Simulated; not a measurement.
# The cost of calculations on CH5LiSi

CH5LiSi has 8 atoms, and is taken here as neutral and with spin multiplicity 1. A run at the r²SCAN-D4/def2-SVP level (66 basis functions) needed 1.9 s, on 1 thread of an Arm Neoverse V1. Every run below took under ten seconds.

Neighbour distances include: Si–C 1.75 Å, Li–Si 2.93 Å, Li–C 2.15 Å, Si–H 1.46 Å. Single points, run with an electronic-structure code. Each one ran with 1 thread of an Arm Neoverse V1.
- r²SCAN-D4 (def2-SVP, 66 functions; no search from other starts): 1.9 s; energy −337.82983 hartree
- HF (STO-3G, 24 functions): 0.12 s; energy −333.15874 hartree

No ratio is drawn from the two times, since the runs differ in settings.

The r²SCAN-D4/def2-SVP run was launched with `dft run input.yaml --threads 1 --pin off --max-ram 2610MiB --events-out events.jsonl --progress --plain --runs-dir runs`.

Each time is the wall time of a single run on a host shared with other jobs, which makes it rough. The times of the program are those of a development build of December 2026. Unless noted, its times include a search for a lower state from other starts. Results belong to these settings; their convergence is not shown here.
